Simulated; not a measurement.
# Ge6N: results and run times by method

Ge6N has 7 atoms, and is taken here as neutral and with spin multiplicity 2. A run at the MP2/def2-SVP level (206 basis functions) needed 27 s, on 6 threads of an Intel Xeon at 2.7 GHz, building on an earlier run. Every run below took under a minute.

Neighbour distances: Ge–Ge 2.64 to 2.78 Å, Ge–N 1.94 to 2.24 Å. Single points, run with an electronic-structure code. Settings: unrestricted; no search from other starts; started from an earlier run. Hardware for each run: 6 threads of an Intel Xeon at 2.7 GHz.
- PBE-D4 (def2-SVP, 206 functions): 7.5 s; energy −12513.35027 hartree
- r²SCAN-D4 (def2-TZVP, 319 functions): 24 s; energy −12516.79277 hartree
- PBE0-D4 (def2-SVP, 206 functions): 20 s; energy −12513.62511 hartree
- MP2 (def2-SVP, 206 functions; 55 frozen orbitals): 27 s; energy −12506.50383 hartree, correlation energy −1.51124 hartree

No ratio to PBE-D4/def2-SVP is drawn for r²SCAN-D4/def2-TZVP, PBE0-D4/def2-SVP or MP2/def2-SVP, because of different settings or a start from an earlier run. ⟨S²⟩ of the unrestricted determinant reaches 0.93, against 0.75 for a pure spin state.

The MP2/def2-SVP run was launched with `dft run in.yaml --threads 6 --pin off --events-out ev --progress --plain --max-ram 7833MiB`.

Times are wall-clock times, each measured once on a host shared with other jobs, which makes it rough. The times of the program are those of a development build of December 2026. The results hold for the settings shown, and need not be converged.
